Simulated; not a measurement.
# What r²SCAN and CCSD(T) cost for C6H4NOP

C6H4NOP (SMILES N#Cc1cpcc(O)c1) has 13 atoms, and is taken here as neutral and with spin multiplicity 1. A run at the CCSD(T)/def2-SVP level (150 basis functions) took 1.8 min, on 2 threads of an Intel Xeon at 2.5 GHz (Skylake/Cascade Lake).

Neighbour distances include: C–P 1.74 Å, C–O 1.35 Å, C–N 1.16 Å, C–C 1.40 to 1.44 Å. Single points, computed with an electronic-structure code. Each one ran with 2 threads of an Intel Xeon at 2.5 GHz (Skylake/Cascade Lake).
- MP2 (def2-TZVPP, 346 functions; 13 frozen orbitals): 55 s; energy −701.20106 hartree, correlation energy −1.49649 hartree
- CCSD(T) (def2-SVP, 150 functions; 13 frozen orbitals): 1.8 min; energy −700.48791 hartree, correlation energy −1.31238 hartree

No ratio is drawn from the two times, since the runs differ in settings.

Another geometry was used too. Neighbour distances include: C–P 1.73 Å, C–O 1.36 Å, C–N 1.15 Å, C–C 1.39 to 1.42 Å. Single point, run with an electronic-structure code. Settings: def2-SVP (150 functions); no search from other starts. r²SCAN-D4 took 6.0 s on 2 threads of an Intel Xeon at 2.5 GHz (Skylake/Cascade Lake). Result: energy −701.74694 hartree, HOMO–LUMO gap 3.76 eV.

The CCSD(T)/def2-SVP run was launched with `dft run input.yaml --threads 2 --pin off --max-ram 5220MiB --events-out events.jsonl --progress --plain --runs-dir runs`.

Times are wall-clock times, each measured once on a host shared with other jobs, which makes it rough. The times of the program are those of a development build of December 2026. Unless noted, its times include a search for a lower state from other starts. Results belong to these settings; their convergence is not shown here.
